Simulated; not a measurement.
# TaSi46C48: results and run times by method

The system is a supercell of composition TaSi46C48 with a charge of −2 per cell. A run at the HSE06 level (95 atoms, 1×1×1 shifted k mesh) took 8.0 min, on 8 threads of an Intel Xeon Platinum 8259CL (Cascade Lake). Every run below took under ten minutes.

Cell: 95 atoms, edges of 10.718, 10.718 and 10.129 Å, angles of 90°, 90° and 120°, 10.61 Å³ per atom. Single points with forces, run with an electronic-structure code. Settings: a 1×1×1 shifted k mesh; spin-polarised; total moment held. Each one ran with 8 threads of an Intel Xeon Platinum 8259CL (Cascade Lake).
- r²SCAN (plane waves to 500 eV with PAW (an earlier set)): 40 s; gap 1.06 eV, largest force 0.288 eV/Å, net moment 1.00 μB
- HSE06 (plane waves to 420 eV with PAW (an earlier set)): 8.0 min; largest force 0.454 eV/Å

No ratio is drawn from the two times, since the runs differ in settings. At one k point in this cell, the results of HSE06 may be off.

The HSE06 run was launched with `dft run input.yaml --threads 8 --pin off --max-ram 19783MiB --backend cpu --events-out ev --progress --plain --runs-dir out`.

Times are wall-clock times, each measured once on a shared host, where other jobs can slow it. The program was a development build of December 2026, and later builds may differ in speed. With spin, its times can include a search for a lower state. Gaps lie between the cell's highest filled and lowest empty level on the k mesh. Results belong to these settings; their convergence is not shown here.
